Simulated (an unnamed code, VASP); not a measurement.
# Bi4 at 3 levels of theory: results, times and hardware

The system is a slab of composition Bi4. A run at the HSE06 level (4 atoms, 4×4×1 k mesh) took 81 s in the unnamed code, on one NVIDIA H100 GPU and 2 threads of an AMD EPYC 7R13 (Zen 3).

Cell: 4 atoms, edges of 5.118, 4.520 and 29.360 Å, angles of 90°. Single points with forces and stress, computed with the unnamed code. Settings: no spin polarisation.
- PBE (plane waves to 420 eV with PAW; 4×4×1 mesh): 8.9 s on 4 threads of an Arm Neoverse N1; gap 0.55 eV, largest force 0.159 eV/Å
- r²SCAN (plane waves to 500 eV with PAW; 6×6×1 mesh; also bands on a path): 52 s on 2 threads of an Arm Neoverse V1; gap 0.76 eV, largest force 0.001 eV/Å
- HSE06 (plane waves to 420 eV with PAW; 4×4×1 mesh; also bands on a path and fields on a grid): 81 s on one NVIDIA H100 GPU and 2 threads of an AMD EPYC 7R13 (Zen 3); gap 0.98 eV, largest force 0.152 eV/Å

No ratio to PBE is drawn for r²SCAN or HSE06, since the runs differ in hardware and settings. The gap is 0.43 eV wider with HSE06 than with PBE.

The cell is the same as above. Single points with forces and stress, run with VASP 6.6.1. Settings: no spin polarisation.
- PBE (plane waves to 400 eV with PAW (Bi_d); 4×4×1 mesh): largest force 0.168 eV/Å
- r²SCAN (plane waves to 440 eV with PAW (Bi_d); 6×6×1 mesh): gap 0.75 eV, largest force 0.012 eV/Å
- HSE06 (plane waves to 400 eV with PAW (Bi_d); 2×4×1 mesh; also fields on a grid): gap 0.99 eV, largest force 0.277 eV/Å

r²SCAN and HSE06 include a first step with PBE.

Each step of the HSE06 (VASP) run was launched with `mpirun -np 1 vasp_std > vasp.out`.

Times are wall-clock times, each measured once on a shared host, where other jobs can slow it. Other jobs may have used the GPU too. The times of the unnamed code are those of a development build of December 2026. Gaps lie between the cell's highest filled and lowest empty level on the k mesh. Results belong to these settings; their convergence is not shown here.
